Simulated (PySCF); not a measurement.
# C5H3F3O: results and run times by method

C5H3F3O (SMILES O=C(C1C=C1)C(F)(F)F) has 12 atoms, and is taken here as neutral and with spin multiplicity 1. A TDDFT calculation at the PBE0/aug-cc-pVDZ level (234 basis functions) took 29 s in PySCF, on 1 thread of an Arm Neoverse V2.

Neighbour distances: C–F 1.33 to 1.34 Å, C–O 1.20 Å, C–C 1.29 to 1.56 Å, C–H 1.06 to 1.08 Å. TDDFT calculation with polarisability, run with PySCF 2.14.0 (with in-house routines). Settings: aug-cc-pVDZ (234 functions); density fitting. PBE0 (3 singlets and 2 triplets; Tamm–Dancoff) took 29 s on 1 thread of an Arm Neoverse V2. Result: lowest singlet excitation 4.21 eV, HOMO–LUMO gap 6.29 eV.

Neighbour distances: C–F 1.33 to 1.34 Å, C–O 1.20 Å, C–C 1.29 to 1.56 Å, C–H 1.06 to 1.08 Å. NMR calculation, run with PySCF 2.14.0 (with in-house routines). Settings: pcSseg-1 (168 functions); density fitting; continuum solvent, acetone. KT2 took 12 s on 1 thread of an Arm Neoverse V2. Result: mean C shielding 76.9 ppm, mean H shielding 26.20 ppm, HOMO–LUMO gap 3.99 eV.

Times are wall-clock times, each measured once on a shared host, where other jobs can slow it. Results belong to these settings; their convergence is not shown here.
